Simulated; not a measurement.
# What HF and r²SCAN cost for CH3FSn

CH3FSn (SMILES [CH2]=[SnH][F]) has 6 atoms, and is taken here as neutral and with spin multiplicity 1. A run at the r²SCAN-D4/def2-SVP level (69 basis functions) needed 3.9 s, on 1 thread of an AMD EPYC (Zen 3).

Neighbour distances: Sn–F 2.01 Å, Sn–C 2.13 Å, Sn–H 1.91 Å, C–H 1.10 to 1.11 Å. Single points, run with an electronic-structure code. Each run used 1 thread of an AMD EPYC (Zen 3).

| Method | Basis | Energy (hartree) | Wall time | Notes |
| --- | --- | --- | --- | --- |
| r²SCAN-D4 | def2-SVP (69 functions) | −353.85576 | 3.9 s | no search from other starts; core potential |
| HF | STO-3G (40 functions) | −6100.28532 | 1.8 s |  |

No cost ratio is given, since the runs differ in settings.

The r²SCAN-D4/def2-SVP run was launched with `dft run input.yaml --threads 1 --pin off --max-ram 2610MiB --events-out events.jsonl --progress --plain --runs-dir runs`.

Each time is the wall time of a single run on a shared host, where other jobs can slow it. The times of the program are those of a development build of December 2026. Unless noted, its times include a search for a lower state from other starts. Results belong to these settings; their convergence is not shown here.
